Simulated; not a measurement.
What PBE and CCSD(T) cost for C2H2S

C2H2S has 5 atoms, and is taken here as neutral and with spin multiplicity 1. A run at the CCSD(T)/def2-TZVPP level (132 basis functions) took 7.5 s, on 2 threads of an Arm Neoverse V2. Every run below took under ten seconds.

Neighbour distances: C–S 1.78 to 1.99 Å, C–C 1.30 Å, S–H 1.35 Å, C–H 1.08 Å. Single points, run with an electronic-structure code. Settings: def2-TZVPP (132 functions). Each one ran with 2 threads of an Arm Neoverse V2.

Method     Energy (hartree)  Correlation energy (hartree)  HOMO–LUMO gap (eV)  Wall time  Notes
PBE-D4     −475.24138        –                             –                   1.0 s
r²SCAN-D4  −475.43332        –                             –                   2.1 s
B3LYP-D4   −475.53174        –                             –                   1.1 s
PBE0-D4    −475.27437        –                             6.98                1.2 s
ωB97M-V    −475.45665        –                             –                   3.8 s
CCSD(T)    −474.86222        −0.52997                      –                   7.5 s      7 frozen orbitals

On like hardware and at like settings, r²SCAN-D4 took about 2.1 times as long as PBE-D4, ωB97M-V about 3.8 times and CCSD(T) about 7.5 times.

The CCSD(T) run was launched with:
    dft run in.yaml --threads 2 --pin off --events-out ev --progress --plain --max-ram 4352MiB

Each time is the wall time of a single run on a host shared with other jobs, which makes it rough. The program was a development build of December 2026, and later builds may differ in speed. Unless noted, its times include a search for a lower state from other starts. Results belong to these settings; their convergence is not shown here.
